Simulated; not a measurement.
# How long does CCSD(T) take for C6H6FS?

C6H6FS (SMILES Cc1cccc(F)[s+]1) has 14 atoms, and is taken here with a charge of +1 and with spin multiplicity 1. A run at the CCSD(T)/def2-SVP level (146 basis functions) needed 34 s, on 4 threads of an Arm Neoverse V1. Every run below took under a minute.

Neighbour distances: C–S 1.72 Å, C–F 1.30 Å, C–C 1.38 to 1.49 Å, C–H 1.09 to 1.10 Å. Single points, run with an electronic-structure code. Each one ran with 4 threads of an Arm Neoverse V1.

| Method | Basis | Energy (hartree) | Correlation energy (hartree) | Wall time | Notes |
| --- | --- | --- | --- | --- | --- |
| MP2 | def2-TZVPP (343 functions) | −728.90274 | −1.35662 | 10 s | 12 frozen orbitals |
| CCSD(T) | def2-SVP (146 functions) | −728.21137 | −1.18942 | 34 s | 12 frozen orbitals |

No ratio is drawn from the two times, since the runs differ in settings.

Another geometry was used too. Neighbour distances: C–S 1.71 to 1.72 Å, C–F 1.31 Å, C–C 1.37 to 1.48 Å, C–H 1.08 to 1.09 Å. Single point, computed with an electronic-structure code. Settings: def2-SVP (146 functions); no search from other starts. r²SCAN-D4 took 2.4 s on 4 threads of an Arm Neoverse V1. Result: energy −729.43118 hartree.

The CCSD(T)/def2-SVP run was launched with `dft run input.yaml --threads 4 --pin off --max-ram 7830MiB --events-out events.jsonl --progress --plain --runs-dir runs`.

Times are wall-clock times, each measured once on a shared host, where other jobs can slow it. The times of the program are those of a development build of December 2026. Unless noted, its times include a search for a lower state from other starts. The results hold for the settings shown, and need not be converged.
